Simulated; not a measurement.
# Be5Pt at 3 levels of theory: results, times and hardware

The system is a crystal of composition Be5Pt. A relaxation of cell and atoms at the r²SCAN level (6 atoms, 10×10×10 k mesh) needed 25 s, on 1 thread of an Intel Xeon Platinum 8375C (Ice Lake). Every run below took under a minute.

Starting cell: 6 atoms, space group F-43m, edges of 4.216 Å, angles of 60°, 8.83 Å³ per atom. Relaxations of cell and atoms, run with an electronic-structure code. Settings: no spin polarisation.

| Method | Basis | k mesh | Relaxed volume (Å³/atom) | Gap (eV) | Wall time | Hardware |
| --- | --- | --- | --- | --- | --- | --- |
| PBE | PAW, 420 eV | 10×10×10 | 8.89 | 0.19 | 9.7 s | 1 thread, Intel Xeon 6975P-C (Granite Rapids) |
| PBEsol | PAW, 420 eV | 6×6×6 | 8.73 | 0.30 | 2.3 s | 2 threads, AMD EPYC 7R13 (Zen 3) |
| r²SCAN | PAW, 500 eV | 10×10×10 | 8.83 | 0.23 | 25 s | 1 thread, Intel Xeon Platinum 8375C (Ice Lake) |

No ratio to PBE is drawn for r²SCAN, since the runs differ in hardware and settings.

The r²SCAN run was launched with `dft run input.yaml --threads 1 --pin off --max-ram 2560MiB --backend cpu --events-out ev --progress --plain --runs-dir out`.

Times are wall-clock times, each measured once on a shared host, where other jobs can slow it. The program was a development build of December 2026, and later builds may differ in speed. Gaps are read on the k mesh, which can miss the band edges. Results belong to these settings; their convergence is not shown here.
